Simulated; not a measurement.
# The cost of calculations on MoSe2

MoSe2 has 3 atoms, and is taken here as neutral and with spin multiplicity 1. A run at the CCSD(T)/def2-TZVPP level (152 basis functions) took 40 s, on 4 threads of an Arm Neoverse V1, building on an earlier run. Every run below took under a minute.

Neighbour distances: Mo–Se 2.23 Å. Single points, run with an electronic-structure code. Settings: no search from other starts; core potential; started from an earlier run. Each run used 4 threads of an Arm Neoverse V1.

| Method | Basis | Energy (hartree) | Correlation energy (hartree) | HOMO–LUMO gap (eV) | Dipole (D) | Wall time | Notes |
| --- | --- | --- | --- | --- | --- | --- | --- |
| PBE-D4 | def2-TZVP (136 functions) | −4870.65596 | – | 0.09 | – | 1.6 s |  |
| revPBE-D4 | def2-TZVP (136 functions) | −4871.01087 | – | 0.14 | – | 1.6 s |  |
| B97M-V | def2-TZVP (136 functions) | −4870.44676 | – | 0.52 | – | 6.5 s |  |
| r²SCAN-D4 | def2-TZVP (136 functions) | −4871.34308 | – | 0.53 | 3.75 | 4.7 s | also forces |
| HF | def2-TZVP (136 functions) | −4867.19138 | – | 7.74 | – | 3.5 s |  |
| HSE06-D4 | def2-TZVP (136 functions) | −4870.75014 | – | 1.47 | – | 3.8 s |  |
| PBE0-D4 | def2-TZVP (136 functions) | −4870.74348 | – | 2.24 | – | 4.0 s |  |
| B2PLYP | def2-TZVP (136 functions) | −4870.47396 | – | – | – | 4.3 s | 18 frozen orbitals |
| MP2 | def2-TZVP (136 functions) | −4868.18510 | −0.99367 | – | – | 3.0 s | 18 frozen orbitals |
| RPA@PBE | def2-TZVP (136 functions) | −4868.51922 | −1.40821 | – | – | 10 s | 18 frozen orbitals |
| CCSD(T) | def2-TZVPP (152 functions) | −4868.28980 | −1.09452 | – | – | 40 s | 18 frozen orbitals |

No ratio to PBE-D4/def2-TZVP is drawn for the higher levels, because of different settings or a start from an earlier run. The T1 diagnostic reaches 0.054, so coupled cluster is less dependable here than usual.

The CCSD(T)/def2-TZVPP run was launched with `dft run in.yaml --threads 4 --pin off --events-out ev --progress --plain --max-ram 3916MiB`.

Times are wall-clock times, each measured once on a host shared with other jobs, which makes it rough. The program was a development build of December 2026, and later builds may differ in speed. Results belong to these settings; their convergence is not shown here.
